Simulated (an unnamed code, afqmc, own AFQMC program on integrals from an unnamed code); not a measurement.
# CoO3: results and run times by method

CoO3 has 4 atoms, and is taken here as neutral and with spin multiplicity 4, which need not be its ground state.

Neighbour distances: Co–O 1.58 Å. The geometry need not be a minimum. Single points, computed with the unnamed code. Settings: def2-SVP (73 functions); unrestricted. Each run used 1 thread of an AMD EPYC 7R13 (Zen 3).

| Method | Energy (hartree) | Wall time | Notes |
| --- | --- | --- | --- |
| PBE | −1607.52192 | 14 s |  |
| r²SCAN | −1607.83129 | 26 s |  |
| B3LYP | −1607.92624 | 5.5 s |  |
| PBE0 | −1607.39982 | 7.0 s |  |
| ωB97M-V | −1607.69840 | 31 s |  |
| B2PLYP | −1607.33851 | 1.7 min | 12 frozen orbitals |

No ratio to PBE is drawn for the higher levels, because of searches for a lower state. ⟨S²⟩ of the unrestricted determinant reaches 4.58, against 3.75 for a pure spin state.

Another geometry was used too. Neighbour distances: Co–O 1.58 Å. No bond of normal length joins CoO2 and O, which come within 2.53 Å. The geometry need not be a minimum. Single point, run with afqmc (an in-house AFQMC program). Settings: def2-SVP (73 functions); unrestricted; 27 correlated electrons; integrals made beforehand; AFQMC/CISD (phaseless, with the CISD trial state; statistical error 1.01 millihartree) on one NVIDIA H100 GPU and 2 threads of an AMD EPYC 7R13 (Zen 3). Result: energy −1606.06493 hartree.

The AFQMC/CISD run was launched with `afqmc ham --method phaseless --trial cisd --walkers 4000 --populations 20 --least-time 60 --time-step 0.005 --steps-per-block 50 --equilibration-blocks 40 --max-blocks 4000 --target-error 0.00062 --factor-cut 1e-05 --start spin_pure --seed 1541 --release-times 0.24,0.48,0.8,1.2 --release-step 0.04 --release-every 5 --taylor-order 6`.

Each time is the wall time of a single run on a host shared with other jobs, which makes it rough. The times of the unnamed code are those of a development build of December 2026. Unless noted, its times include a search for a lower state from other starts. The results hold for the settings shown, and need not be converged.
